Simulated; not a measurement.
# How long does r²SCAN take for C2HBSn?

C2HBSn (SMILES B#C[C]#[SnH]) has 5 atoms, and is taken here as neutral and with spin multiplicity 3, which need not be its ground state. A run at the r²SCAN-D4/def2-SVP level (73 basis functions) finished in 3.9 s, on 1 thread of an Arm Neoverse V2. Every run below took under ten seconds.

Neighbour distances: Sn–C 2.11 Å, C–C 1.26 Å, B–C 1.39 Å, Sn–H 1.81 Å. Single points, run with an electronic-structure code. Settings: unrestricted. Each run used 1 thread of an Arm Neoverse V2.

| Method | Basis | Energy (hartree) | Wall time | Notes |
| --- | --- | --- | --- | --- |
| r²SCAN-D4 | def2-SVP (73 functions) | −315.68222 | 3.9 s | no search from other starts; core potential |
| HF | STO-3G (43 functions) | −6062.80914 | 6.6 s |  |

No ratio is drawn from the two times, since the runs differ in settings. ⟨S²⟩ of the unrestricted determinant reaches 2.47, against 2.00 for a pure spin state.

The r²SCAN-D4/def2-SVP run was launched with `dft run input.yaml --threads 1 --pin off --max-ram 2610MiB --events-out events.jsonl --progress --plain --runs-dir runs`.

Times are wall-clock times, each measured once on a shared host, where other jobs can slow it. The program was a development build of December 2026, and later builds may differ in speed. Unless noted, its times include a search for a lower state from other starts. The results hold for the settings shown, and need not be converged.
